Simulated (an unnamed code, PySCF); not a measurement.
# Timings for LaF3: PBE, CCSD(T) and more

LaF3 has 4 atoms, and is taken here as neutral and with spin multiplicity 1. A run at the CCSD(T)/def2-TZVPP level (149 basis functions) took 27 s in the unnamed code, on 4 threads of an Arm Neoverse V2, building on an earlier run.

Neighbour distances: La–F 2.14 Å. Single points, run with the unnamed code. Settings: no search from other starts; core potential; started from an earlier run. Each run used 4 threads of an Arm Neoverse V2.

| Method | Basis | Energy (hartree) | Correlation energy (hartree) | HOMO–LUMO gap (eV) | Dipole (D) | Wall time | Notes |
| --- | --- | --- | --- | --- | --- | --- | --- |
| PBE-D4 | def2-TZVP (133 functions) | −331.24043 | – | 5.23 | – | 0.95 s |  |
| r²SCAN-D4 | def2-TZVP (133 functions) | −331.39167 | – | 6.15 | 4.10 | 2.4 s | also forces |
| B3LYP-D4 | def2-TZVP (133 functions) | −331.51673 | – | 7.13 | – | 1.0 s |  |
| HSE06-D4 | def2-TZVP (133 functions) | −331.19424 | – | 6.99 | – | 1.1 s |  |
| PBE0-D4 | def2-TZVP (133 functions) | −331.20792 | – | 7.75 | – | 1.0 s |  |
| MP2 | def2-TZVP (133 functions) | −330.82534 | −0.97897 | – | – | 0.65 s | 3 frozen orbitals |
| RPA@PBE | def2-TZVP (133 functions) | −331.21810 | −1.43715 | – | – | 2.0 s | 3 frozen orbitals |
| CCSD(T) | def2-TZVPP (149 functions) | −330.88929 | −1.03347 | – | – | 27 s | 3 frozen orbitals |

No ratio to PBE-D4/def2-TZVP is drawn for the higher levels, because of different settings or a start from an earlier run.

Neighbour distances: La–F 2.14 Å. Single points, computed with PySCF 2.14.0. Settings: def2-TZVPP (149 functions); density fitting; core potential. Each run used 1 thread of an Intel Xeon at 2.5 GHz (Skylake/Cascade Lake).

| Method | Energy (hartree) | Correlation energy (hartree) | HOMO–LUMO gap (eV) | Dipole (D) | Notes |
| --- | --- | --- | --- | --- | --- |
| PBE-D4 | −331.24887 | – | 5.29 | 3.93 |  |
| r²SCAN-D4 | −331.39998 | – | 6.24 | 4.08 |  |
| PBE0-D4 | −331.21693 | – | 7.81 | 4.15 |  |
| PBE-QIDH | −331.11666 | – | – | – | 3 frozen orbitals |
| CCSD(T) | −330.88944 | −1.03367 | – | – | 3 frozen orbitals |

The CCSD(T)/def2-TZVPP (unnamed code) run was launched with `dft run in.yaml --threads 4 --pin off --events-out ev --progress --plain --max-ram 3916MiB`.

Each time is the wall time of a single run on a shared host, where other jobs can slow it. The unnamed code was a development build of December 2026, and later builds may differ in speed. The results hold for the settings shown, and need not be converged.
